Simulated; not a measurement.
# The cost of calculations on C10H10O2Ru

C10H10O2Ru has 23 atoms, and is taken here with a charge of −1 and with spin multiplicity 2. A run at the PBE0-D4/def2-SVP level (249 basis functions) finished in 35 s, on 4 threads of an Arm Neoverse V2. Every run below took under a minute.

Neighbour distances: Ru–C 1.85 to 2.31 Å, C–O 1.17 Å, C–C 1.35 to 1.50 Å, C–H 1.10 to 1.11 Å. Single points, computed with an electronic-structure code. Settings: def2-SVP (249 functions); unrestricted; no search from other starts; core potential. Hardware for each run: 4 threads of an Arm Neoverse V2.
- PBE-D4 (started from an earlier run): 16 s; energy −631.49632 hartree
- r²SCAN-D4 (started from an earlier run): 34 s; energy −631.83017 hartree
- PBE0-D4: 35 s; energy −631.45580 hartree

No ratio to PBE-D4 is drawn for r²SCAN-D4 or PBE0-D4, because of different settings or a start from an earlier run. The highest filled level lies above zero in at least one run, where the extra charge is then held only by the finite basis.

The PBE0-D4 run was launched with `dft run in.yaml --threads 4 --pin off --events-out ev --progress --plain --max-ram 6963MiB`.

Times are wall-clock times, each measured once on a shared host, where other jobs can slow it. The times of the program are those of a development build of December 2026. Results belong to these settings; their convergence is not shown here.
